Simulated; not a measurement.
# Timings for CHOSi2: HF and r²SCAN

CHOSi2 (SMILES O=[Si]=C=[Si-2].[H+]) has 5 atoms, and is taken here with a charge of −1 and with spin multiplicity 1. A run at the r²SCAN-D4/def2-SVPD level (99 basis functions) needed 1.1 s, on 1 thread of an Intel Xeon 6975P-C (Granite Rapids). Every run below took under ten seconds.

Neighbour distances: Si–O 1.52 Å, Si–C 1.74 to 1.80 Å. No bond of normal length joins COSi2 and H, which come within 2.24 Å. Single points, computed with an electronic-structure code. Each one ran with 1 thread of an Intel Xeon 6975P-C (Granite Rapids).
- r²SCAN-D4 (def2-SVPD, 99 functions; no search from other starts): 1.1 s; energy −692.45213 hartree, HOMO–LUMO gap 1.80 eV
- HF (STO-3G, 29 functions): 0.10 s; energy −682.48601 hartree

No ratio is drawn from the two times, since the runs differ in settings.

The r²SCAN-D4/def2-SVPD run was launched with `dft run input.yaml --threads 1 --pin off --max-ram 2610MiB --events-out events.jsonl --progress --plain --runs-dir runs`.

Times are wall-clock times, each measured once on a host shared with other jobs, which makes it rough. The times of the program are those of a development build of December 2026. Unless noted, its times include a search for a lower state from other starts. Results belong to these settings; their convergence is not shown here.
